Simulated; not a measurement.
How long does CCSD(T) take for C2H6F2Si?

C2H6F2Si (SMILES C[Si](C)(F)F) has 11 atoms, and is taken here as neutral and with spin multiplicity 1. A run at the CCSD(T)/def2-TZVPP level (250 basis functions) took 2.7 min, on 4 threads of an Arm Neoverse V2. Every run below took under five minutes.

Neighbour distances: Si–F 1.60 Å, Si–C 1.84 Å, C–H 1.09 Å. Single points, run with an electronic-structure code. Each run used 4 threads of an Arm Neoverse V2.

Method      Basis                       Energy (hartree)  Correlation energy (hartree)  HOMO–LUMO gap (eV)  Dipole (D)  Wall time  Notes
LDA         def2-TZVPP (250 functions)  −566.11327        –                             7.73                –           1.1 s
BLYP-D4     def2-TZVPP (250 functions)  −569.25409        –                             7.59                –           1.6 s
B97M-V      def2-TZVPP (250 functions)  −569.16684        –                             8.28                –           8.0 s
r²SCAN-D4   def2-TZVPP (250 functions)  −569.15411        –                             8.88                2.29        4.3 s      also forces
HSE06-D4    def2-TZVPP (250 functions)  −568.88019        –                             9.15                –           2.8 s
PBE0-D4     def2-TZVPP (250 functions)  −568.90044        –                             9.93                –           2.6 s
r²SCAN0-D4  def2-TZVPP (250 functions)  −569.11947        –                             10.71               –           4.4 s
B2PLYP      def2-TZVPP (250 functions)  −569.00870        –                             –                   –           4.6 s      9 frozen orbitals
MP2         def2-QZVPP (478 functions)  −568.42841        −1.05370                      –                   –           18 s       9 frozen orbitals
RPA@PBE     def2-TZVPP (250 functions)  −568.84340        −1.54979                      –                   –           4.7 s      9 frozen orbitals
CCSD(T)     def2-TZVPP (250 functions)  −568.39090        −1.03909                      –                   –           2.7 min    9 frozen orbitals

On like hardware and at like settings, B2PLYP/def2-TZVPP took about 4.1 times as long as LDA/def2-TZVPP, RPA@PBE/def2-TZVPP about 4.2 times and CCSD(T)/def2-TZVPP about 140 times. No ratio to LDA/def2-TZVPP is drawn for r²SCAN-D4/def2-TZVPP or MP2/def2-QZVPP, since the runs differ in settings.

The CCSD(T)/def2-TZVPP run was launched with:
    dft run in.yaml --threads 4 --pin off --events-out ev --progress --plain --max-ram 10444MiB

Times are wall-clock times, each measured once on a shared host, where other jobs can slow it. The times of the program are those of a development build of December 2026. Unless noted, its times include a search for a lower state from other starts. The results hold for the settings shown, and need not be converged.
